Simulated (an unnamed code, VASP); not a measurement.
# CaZn at 3 levels of theory: results, times and hardware

The system is a crystal of composition CaZn. A run at the r²SCAN level (2 atoms, 15×15×12 k mesh) took 17 min in VASP, with 1 MPI rank on an Intel Xeon Platinum 8259CL (Cascade Lake).

Cell: 2 atoms, space group P-6m2, edges of 3.918, 3.918 and 4.331 Å, angles of 90°, 90° and 120°, 28.79 Å³ per atom. Single points with forces and stress, computed with VASP 6.6.1. Settings: a 15×15×12 k mesh; no spin polarisation.

| Method | Basis | Gap (eV) | Pressure (GPa) | Wall time | Hardware | Notes |
| --- | --- | --- | --- | --- | --- | --- |
| LDA | PAW (Ca_sv, Zn), 500 eV | none | −3.2 | 2.3 min | 1 MPI rank, Intel Xeon | also fields on a grid |
| PBEsol | PAW (Ca_sv, Zn), 500 eV | none | −1.7 | 89 s | 1 MPI rank, Intel Xeon | also fields on a grid |
| r²SCAN | PAW (Ca_sv, Zn), 520 eV | none | −0.8 | 17 min | 1 MPI rank, Intel Xeon Platinum 8259CL (Cascade Lake) |  |

No ratio to LDA is drawn for r²SCAN, since the runs differ in hardware and settings. The time of r²SCAN includes a first step with PBE, which took 2.7 min.

The starting cell is the same as above. Relaxation of cell and atoms, computed with the unnamed code. Settings: plane waves to 500 eV with PAW; an 8×8×6 k mesh; no spin polarisation. r²SCAN result: relaxed volume 28.12 Å³/atom, no gap.

Each step of the r²SCAN (VASP) run was launched with `mpirun -np 1 vasp_std > vasp.out`.

Times are wall-clock times, each measured once on a host shared with other jobs, which makes it rough. Results belong to these settings; their convergence is not shown here.
